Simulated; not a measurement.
# GaSiH4SF: results and run times by method

GaSiH4SF (SMILES [F][GaH][SiH2]S) has 8 atoms, and is taken here as neutral and with spin multiplicity 1. A run at the CCSD(T)/def2-TZVPP level (219 basis functions) needed 94 s, on 4 threads of an Arm Neoverse V2. Every run below took under five minutes.

Neighbour distances include: Ga–Si 2.40 Å, Ga–F 1.77 Å, Si–S 2.14 Å, Ga–H 1.56 Å. Single points, computed with an electronic-structure code. Hardware for each run: 4 threads of an Arm Neoverse V2.

| Method | Basis | Energy (hartree) | Correlation energy (hartree) | HOMO–LUMO gap (eV) | Dipole (D) | Wall time | Notes |
| --- | --- | --- | --- | --- | --- | --- | --- |
| LDA | def2-TZVPP (219 functions) | −2708.70085 | – | 3.28 | – | 1.1 s |  |
| revPBE-D4 | def2-TZVPP (219 functions) | −2714.63294 | – | 3.51 | – | 1.9 s |  |
| B97M-V | def2-TZVPP (219 functions) | −2714.34462 | – | 3.82 | – | 9.5 s |  |
| r²SCAN-D4 | def2-TZVPP (219 functions) | −2714.81968 | – | 3.89 | 2.22 | 4.7 s | also forces |
| BHLYP-D4 | def2-TZVPP (219 functions) | −2714.86761 | – | 7.14 | – | 3.3 s |  |
| HSE06-D4 | def2-TZVPP (219 functions) | −2714.29831 | – | 4.60 | – | 3.4 s |  |
| PBE0-D4 | def2-TZVPP (219 functions) | −2714.31749 | – | 5.37 | – | 3.1 s |  |
| B2PLYP | def2-TZVPP (219 functions) | −2714.25454 | – | – | – | 4.9 s | 20 frozen orbitals |
| MP2 | def2-QZVPP (406 functions) | −2712.76014 | −1.07637 | – | – | 17 s | 20 frozen orbitals |
| RPA@PBE | def2-TZVPP (219 functions) | −2712.81826 | −1.27743 | – | – | 4.0 s | 20 frozen orbitals |
| CCSD(T) | def2-TZVPP (219 functions) | −2712.46354 | −0.84528 | – | – | 94 s | 20 frozen orbitals |

On like hardware and at like settings, B2PLYP/def2-TZVPP took about 4.5 times as long as LDA/def2-TZVPP, RPA@PBE/def2-TZVPP about 3.6 times and CCSD(T)/def2-TZVPP about 85 times. No ratio to LDA/def2-TZVPP is drawn for r²SCAN-D4/def2-TZVPP or MP2/def2-QZVPP, since the runs differ in settings.

The CCSD(T)/def2-TZVPP run was launched with `dft run in.yaml --threads 4 --pin off --events-out ev --progress --plain --max-ram 10444MiB`.

Times are wall-clock times, each measured once on a host shared with other jobs, which makes it rough. The program was a development build of December 2026, and later builds may differ in speed. Unless noted, its times include a search for a lower state from other starts. Results belong to these settings; their convergence is not shown here.
